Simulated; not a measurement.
What PBE and PBE0 cost for Cd10H28Te10

Cd10H28Te10 has 48 atoms, and is taken here with a charge of −1 and with spin multiplicity 2. A run at the PBE0-D4/def2-TZVP level (1068 basis functions) took 41 s, on one NVIDIA H100 GPU and 11 threads of an AMD EPYC 7R13 (Zen 3).

Neighbour distances include: Cd–Te 2.80 to 3.52 Å, Cd–Cd 3.17 to 3.48 Å, Te–H 1.68 to 1.70 Å, Cd–H 1.68 to 2.03 Å. No bond of normal length joins Cd10H22Te10, H2, H2 and H2, which come within 2.83 Å. Single points, computed with an electronic-structure code. Settings: def2-TZVP (1068 functions); unrestricted; no search from other starts; density fitting; core potential. Each run used one NVIDIA H100 GPU and 11 threads of an AMD EPYC 7R13 (Zen 3).

Method   Energy (hartree)  Wall time  Notes
PBE-D4   −4375.02790       18 s       started from an earlier run
PBE0-D4  −4375.12932       41 s

No cost ratio is given, since the runs differ in settings.

The PBE0-D4 run was launched with:
    dft run in.yaml --threads 11 --pin off --events-out ev --progress --plain --max-ram 174080MiB --backend cuda --devices 0, --max-vram 75GiB

Times are wall-clock times, each measured once on a host shared with other jobs, which makes it rough. The times of the program are those of a development build of December 2026. Results belong to these settings; their convergence is not shown here.
